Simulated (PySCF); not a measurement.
# C10H18 at 2 levels of theory: results, times and hardware

C10H18 (SMILES CC=C(C)CCC=C(C)C) has 28 atoms, and is taken here as neutral and with spin multiplicity 1. An NMR calculation at the PBE0/pcSseg-1 level (260 basis functions) needed 82 s in PySCF, on 1 thread of an Arm Neoverse V1. Every run below took under five minutes.

Neighbour distances: C–C 1.33 to 1.54 Å, C–H 1.08 to 1.09 Å. NMR calculation with field gradients and fields on a grid, computed with PySCF 2.14.0 (with in-house routines). Settings: pcSseg-1 (260 functions); density fitting. PBE0 took 82 s on 1 thread of an Arm Neoverse V1. Result: mean C shielding 116.8 ppm, mean H shielding 29.58 ppm, HOMO–LUMO gap 7.21 eV.

Neighbour distances: C–C 1.33 to 1.54 Å, C–H 1.08 to 1.09 Å. Single point, computed with PySCF 2.14.0 (with in-house routines). Settings: cc-pVDZ (230 functions); density fitting. BP86 took 59 s on 1 thread of an Arm Neoverse V1. Result: energy −391.86048 hartree, HOMO–LUMO gap 5.06 eV, dipole 0.38 D.

Times are wall-clock times, each measured once on a shared host, where other jobs can slow it. Results belong to these settings; their convergence is not shown here.
